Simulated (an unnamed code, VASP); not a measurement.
# Ca2GeSb2 at 2 levels of theory: results, times and hardware

The system is a crystal of composition Ca2GeSb2. A relaxation of cell and atoms at the r²SCAN+rVV10 level (5 atoms, 6×6×4 k mesh) took 68 min in VASP, with 1 MPI rank on an AMD EPYC (Zen 5).

Starting cell: 5 atoms, space group P-3m1, edges of 5.199, 5.199 and 6.386 Å, angles of 90°, 90° and 120°, 29.90 Å³ per atom. Relaxation of cell and atoms, computed with VASP 6.6.1. Settings: plane waves to 550 eV with PAW (Ca_sv, Ge_d, Sb); a 6×6×4 k mesh; no spin polarisation. r²SCAN+rVV10 took 68 min with 1 MPI rank on an AMD EPYC (Zen 5). Result: relaxed volume 30.81 Å³/atom, no gap.

The time of r²SCAN+rVV10 includes a first relaxation with PBE, which took 11 min.

Starting cell: 5 atoms, space group P-3m1, edges of 4.721, 4.721 and 7.825 Å, angles of 90°, 90° and 120°, 30.20 Å³ per atom. Relaxation of cell and atoms, run with the unnamed code. Settings: plane waves to 420 eV with PAW; a 6×6×4 k mesh; no spin polarisation; PBEsol. Result: relaxed volume 29.90 Å³/atom, no gap.

Each step of the r²SCAN+rVV10 run was launched with `mpirun -np 1 vasp_std > vasp.out`.

Each time is the wall time of a single run on a shared host, where other jobs can slow it. The results hold for the settings shown, and need not be converged.
